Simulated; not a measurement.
# Timings for Ga32P33: PBE, HSE06 and more

The system is a supercell of composition Ga32P33. A run at the HSE06 level (65 atoms, 1×1×1 shifted k mesh) needed 66 s, on one NVIDIA GB300 GPU and 8 threads of an Arm Neoverse V2. Every run below took under five minutes.

Cell: 65 atoms, edges of 10.877 Å, angles of 90°, 19.80 Å³ per atom. Single points with forces and populations, run with an electronic-structure code. Settings: spin-polarised.
- PBE (plane waves to 420 eV with PAW; 1×1×1 shifted mesh; symmetry off; also analysis of states): 9.6 s on one NVIDIA H100 GPU and 2 threads of an AMD EPYC 7R13 (Zen 3); gap 0.56 eV, largest force 0.058 eV/Å, net moment 1.00 μB
- PBEsol (plane waves to 420 eV with PAW; 3×3×3 mesh; also stress): 22 s on one NVIDIA H100 GPU and 2 threads of an AMD EPYC 7R13 (Zen 3); gap 0.17 eV, largest force 0.361 eV/Å, net moment 1.00 μB
- r²SCAN (plane waves to 500 eV with PAW; 1×1×1 shifted mesh; symmetry off; also analysis of states): 16 s on one NVIDIA H100 GPU and 2 threads of an AMD EPYC 7R13 (Zen 3); gap 0.93 eV, largest force 0.469 eV/Å, net moment 1.00 μB
- HSE06 (plane waves to 420 eV with PAW; 1×1×1 shifted mesh; symmetry off; also analysis of states): 66 s on one NVIDIA GB300 GPU and 8 threads of an Arm Neoverse V2; largest force 0.383 eV/Å

No ratio to PBE is drawn for r²SCAN or HSE06, since the runs differ in hardware or settings. At one k point in this cell, the results of HSE06 may be off.

The HSE06 run was launched with `dft run in.yaml --threads 8 --pin off --max-ram 118750MiB --runs-dir r --events-out ev --progress --plain --backend cuda --devices 0,`.

Each time is the wall time of a single run on a host shared with other jobs, which makes it rough. Other jobs may have used the GPU too. The program was a development build of December 2026, and later builds may differ in speed. With spin, its times can include a search for a lower state. Gaps lie between the cell's highest filled and lowest empty level on the k mesh. Results belong to these settings; their convergence is not shown here.
